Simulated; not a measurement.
# What HF and r²SCAN cost for C2H5F2GaO

C2H5F2GaO has 11 atoms, and is taken here as neutral and with spin multiplicity 1. A run at the r²SCAN-D4/def2-SVP level (127 basis functions) finished in 1.4 s, on 2 threads of an Intel Xeon 6975P-C (Granite Rapids).

Neighbour distances include: Ga–F 1.74 to 1.77 Å, Ga–C 2.42 Å, C–O 1.31 Å, C–C 1.36 Å. Single points, run with an electronic-structure code. Hardware for each run: 2 threads of an Intel Xeon 6975P-C (Granite Rapids).

| Method | Basis | Energy (hartree) | HOMO–LUMO gap (eV) | Wall time | Notes |
| --- | --- | --- | --- | --- | --- |
| r²SCAN-D4 | def2-SVP (127 functions) | −2278.36109 | 5.14 | 1.4 s | no search from other starts |
| HF | STO-3G (48 functions) | −2248.45604 | – | 0.28 s |  |

No cost ratio is given, since the runs differ in settings.

The r²SCAN-D4/def2-SVP run was launched with `dft run input.yaml --threads 2 --pin off --max-ram 6090MiB --events-out events.jsonl --progress --plain --runs-dir runs`.

Times are wall-clock times, each measured once on a host shared with other jobs, which makes it rough. The times of the program are those of a development build of December 2026. Unless noted, its times include a search for a lower state from other starts. Results belong to these settings; their convergence is not shown here.
